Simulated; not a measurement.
# Timings for PaIr2As2: PBE and r²SCAN

The system is a crystal of composition PaIr2As2. A run at the r²SCAN level (5 atoms, 10×10×10 k mesh) finished in 2.7 min, on 4 threads of an Arm Neoverse N1.

Cell: 5 atoms, space group I4/mmm, edges of 6.294 Å, angles of 142.8°, 142.8° and 53.6°, 18.08 Å³ per atom. Single points with forces and stress, computed with an electronic-structure code. Settings: a 10×10×10 k mesh. Each run used 4 threads of an Arm Neoverse N1.

| Method | Basis | Gap (eV) | Pressure (GPa) | Largest force (eV/Å) | Wall time | Notes |
| --- | --- | --- | --- | --- | --- | --- |
| PBE | PAW, 420 eV | none | 0.0 | 0.007 | 12 s | no spin polarisation |
| r²SCAN | PAW, 500 eV | none | −3.3 | 0.351 | 2.7 min | spin-polarised; also populations and fields on a grid |

No ratio is drawn from the two times, since the runs differ in settings.

The r²SCAN run was launched with `dft run input.yaml --threads 4 --pin off --max-ram 6144MiB --backend cpu --events-out ev --progress --plain --runs-dir out`.

Times are wall-clock times, each measured once on a host shared with other jobs, which makes it rough. The program was a development build of December 2026, and later builds may differ in speed. With spin, its times can include a search for a lower state. Some runs may not have reached the lowest state. Results belong to these settings; their convergence is not shown here.
